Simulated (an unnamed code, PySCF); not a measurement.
C3H6BF2N at 8 levels of theory: results, times and hardware

C3H6BF2N (SMILES C=NCCB(F)F) has 13 atoms, and is taken here as neutral and with spin multiplicity 1. A run at the CCSD(T)/def2-SVP level (128 basis functions) finished in the unnamed code, on 2 threads of an Intel Xeon at 2.7 GHz.

Neighbour distances include: B–F 1.32 Å, C–N 1.26 to 1.44 Å, C–C 1.52 Å, B–C 1.56 Å. NMR calculations, computed with PySCF 2.14.0 (with in-house routines). Settings: pcSseg-1 (149 functions); density fitting. Each one ran with 1 thread of an Arm Neoverse V1.

Method   Mean C shielding (ppm)  Mean H shielding (ppm)  HOMO–LUMO gap (eV)  Wall time
BLYP     95.8                    27.27                   4.43                20 s
BP86     100.3                   27.11                   4.42                20 s
LC-ωPBE  108.9                   27.27                   12.27               26 s
PBE0     105.4                   27.14                   7.03                14 s
ωB97X-D  105.5                   27.30                   10.84               18 s

At the same numerical settings on the same kind of machine, PBE0 took about 0.70 times as long as BLYP. A ratio under one can come from fewer iterations or a quieter host.

Another geometry was used too. Neighbour distances include: B–F 1.32 Å, C–N 1.26 to 1.44 Å, C–C 1.53 Å, B–C 1.56 Å. Single points, computed with the unnamed code. Hardware for each run: 2 threads of an Intel Xeon at 2.7 GHz.

Method   Basis                       Energy (hartree)  Correlation energy (hartree)  Notes
MP2      def2-TZVPP (301 functions)  −396.67543        −1.28980                      7 frozen orbitals
CCSD(T)  def2-SVP (128 functions)    −396.01387        −1.09902                      7 frozen orbitals

Another geometry was used too. Neighbour distances include: B–F 1.32 Å, C–N 1.25 to 1.43 Å, C–C 1.54 Å, B–C 1.58 Å. Single point, run with the unnamed code. Settings: def2-SVP (128 functions); no search from other starts; r²SCAN-D4. Result: energy −396.81493 hartree.

The CCSD(T)/def2-SVP run was launched with:
    dft run input.yaml --threads 2 --pin off --max-ram 4350MiB --events-out events.jsonl --progress --plain --runs-dir runs

Each time is the wall time of a single run on a host shared with other jobs, which makes it rough. The unnamed code was a development build of December 2026. The results hold for the settings shown, and need not be converged.
